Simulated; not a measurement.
# The cost of calculations on CH3BCl2Ga

CH3BCl2Ga (SMILES [BH+][CH2][Ga]([Cl])[Cl]) has 8 atoms, and is taken here with a charge of +1 and with spin multiplicity 1. A run at the r²SCAN-D4/def2-SVP level (111 basis functions) finished in 2.6 s, on 2 threads of an Intel Xeon Platinum 8488C (Sapphire Rapids).

Neighbour distances include: Ga–Cl 2.07 Å, Ga–C 2.34 Å, B–C 1.41 Å, C–H 1.10 Å. Single points, computed with an electronic-structure code. Hardware for each run: 2 threads of an Intel Xeon Platinum 8488C (Sapphire Rapids).

| Method | Basis | Energy (hartree) | HOMO–LUMO gap (eV) | Wall time | Notes |
| --- | --- | --- | --- | --- | --- |
| r²SCAN-D4 | def2-SVP (111 functions) | −2909.10078 | 4.36 | 2.6 s | no search from other starts |
| HF | STO-3G (49 functions) | −2873.43225 | – | 0.46 s |  |

No ratio is drawn from the two times, since the runs differ in settings.

The r²SCAN-D4/def2-SVP run was launched with `dft run input.yaml --threads 2 --pin off --max-ram 4350MiB --events-out events.jsonl --progress --plain --runs-dir runs`.

Each time is the wall time of a single run on a shared host, where other jobs can slow it. The times of the program are those of a development build of December 2026. Unless noted, its times include a search for a lower state from other starts. The results hold for the settings shown, and need not be converged.
